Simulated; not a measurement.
# How long does CCSD(T) take for C5H4F3O?

C5H4F3O (SMILES [O+]#CCC=CC(F)(F)F) has 13 atoms, and is taken here with a charge of +1 and with spin multiplicity 1. A run at the CCSD(T)/def2-SVP level (146 basis functions) finished in 55 s, on 4 threads of an Arm Neoverse V1.

Neighbour distances: C–F 1.34 Å, C–O 1.13 Å, C–C 1.34 to 1.53 Å, C–H 1.10 to 1.12 Å. Single points, run with an electronic-structure code. Each one ran with 4 threads of an Arm Neoverse V1.
- MP2 (def2-TZVPP, 335 functions; 9 frozen orbitals): 11 s; energy −566.51519 hartree, correlation energy −1.73559 hartree
- CCSD(T) (def2-SVP, 146 functions; 9 frozen orbitals): 55 s; energy −565.54783 hartree, correlation energy −1.45297 hartree

No cost ratio is given, since the runs differ in settings.

Another geometry was used too. Neighbour distances: C–F 1.33 Å, C–O 1.12 Å, C–C 1.32 to 1.54 Å, C–H 1.08 to 1.10 Å. Single point, run with an electronic-structure code. Settings: def2-SVP (146 functions); no search from other starts. r²SCAN-D4 took 2.0 s on 4 threads of an Arm Neoverse V1. Result: energy −566.65369 hartree.

The CCSD(T)/def2-SVP run was launched with `dft run input.yaml --threads 4 --pin off --max-ram 7830MiB --events-out events.jsonl --progress --plain --runs-dir runs`.

Times are wall-clock times, each measured once on a shared host, where other jobs can slow it. The times of the program are those of a development build of December 2026. Unless noted, its times include a search for a lower state from other starts. Results belong to these settings; their convergence is not shown here.
